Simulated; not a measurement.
# How long does CCSD(T) take for C7H6OS?

C7H6OS (SMILES C=Cc1ccc(C=O)s1) has 15 atoms, and is taken here as neutral and with spin multiplicity 1. A run at the CCSD(T)/def2-SVP level (160 basis functions) needed 71 s, on 4 threads of an Arm Neoverse V1. Every run below took under five minutes.

Neighbour distances: C–S 1.74 Å, C–O 1.21 Å, C–C 1.35 to 1.46 Å, C–H 1.09 to 1.12 Å. Single points, run with an electronic-structure code. Each one ran with 4 threads of an Arm Neoverse V1.

| Method | Basis | Energy (hartree) | Correlation energy (hartree) | Wall time | Notes |
| --- | --- | --- | --- | --- | --- |
| MP2 | def2-TZVPP (374 functions) | −742.56949 | −1.50834 | 18 s | 13 frozen orbitals |
| CCSD(T) | def2-SVP (160 functions) | −741.86488 | −1.33076 | 71 s | 13 frozen orbitals |

No ratio is drawn from the two times, since the runs differ in settings.

Another geometry was used too. Neighbour distances: C–S 1.73 Å, C–O 1.21 Å, C–C 1.33 to 1.44 Å, C–H 1.07 to 1.11 Å. Single point, run with an electronic-structure code. Settings: def2-SVP (160 functions); no search from other starts. r²SCAN-D4 took 3.6 s on 4 threads of an Arm Neoverse V1. Result: energy −743.13811 hartree.

The CCSD(T)/def2-SVP run was launched with `dft run input.yaml --threads 4 --pin off --max-ram 7830MiB --events-out events.jsonl --progress --plain --runs-dir runs`.

Each time is the wall time of a single run on a shared host, where other jobs can slow it. The times of the program are those of a development build of December 2026. Unless noted, its times include a search for a lower state from other starts. Results belong to these settings; their convergence is not shown here.
